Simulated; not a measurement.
The cost of calculations on C3H6B2

C3H6B2 (SMILES C#CBBC) has 11 atoms, and is taken here as neutral and with spin multiplicity 1. A run at the CCSD(T)/def2-TZVPP level (239 basis functions) needed 9.9 min, on 2 threads of an Intel Xeon at 2.5 GHz.

Neighbour distances include: C–C 1.21 Å, B–C 1.50 to 1.56 Å, B–B 1.66 Å, C–H 1.07 to 1.10 Å. Single points, computed with an electronic-structure code. Each one ran with 2 threads of an Intel Xeon at 2.5 GHz.

Method      Basis                       Energy (hartree)  Correlation energy (hartree)  HOMO–LUMO gap (eV)  Dipole (D)  Wall time  Notes
LDA         def2-TZVPP (239 functions)  −165.89263        –                             3.06                –           3.9 s
BLYP-D4     def2-TZVPP (239 functions)  −167.52713        –                             3.28                –           6.5 s
B97M-V      def2-TZVPP (239 functions)  −167.62176        –                             3.77                –           19 s
r²SCAN-D4   def2-TZVPP (239 functions)  −167.48009        –                             3.70                0.77        10 s       also forces
HSE06-D4    def2-TZVPP (239 functions)  −167.35882        –                             4.57                –           8.6 s
PBE0-D4     def2-TZVPP (239 functions)  −167.37026        –                             5.35                –           7.5 s
r²SCAN0-D4  def2-TZVPP (239 functions)  −167.46500        –                             5.65                –           12 s
PBE-QIDH    def2-TZVPP (239 functions)  −167.33453        –                             –                   –           21 s       5 frozen orbitals
MP2         def2-QZVPP (465 functions)  −167.15698        −0.70693                      –                   –           75 s       5 frozen orbitals
RPA@PBE     def2-TZVPP (239 functions)  −167.54239        −1.14638                      –                   –           13 s       5 frozen orbitals
CCSD(T)     def2-TZVPP (239 functions)  −167.18491        −0.74220                      –                   –           9.9 min    5 frozen orbitals

On like hardware and at like settings, PBE-QIDH/def2-TZVPP took about 5.4 times as long as LDA/def2-TZVPP, RPA@PBE/def2-TZVPP about 3.3 times and CCSD(T)/def2-TZVPP about 150 times. No ratio to LDA/def2-TZVPP is drawn for r²SCAN-D4/def2-TZVPP or MP2/def2-QZVPP, since the runs differ in settings.

The CCSD(T)/def2-TZVPP run was launched with:
    dft run in.yaml --threads 2 --pin off --events-out ev --progress --plain --max-ram 4352MiB

Times are wall-clock times, each measured once on a shared host, where other jobs can slow it. The program was a development build of December 2026, and later builds may differ in speed. Unless noted, its times include a search for a lower state from other starts. Results belong to these settings; their convergence is not shown here.
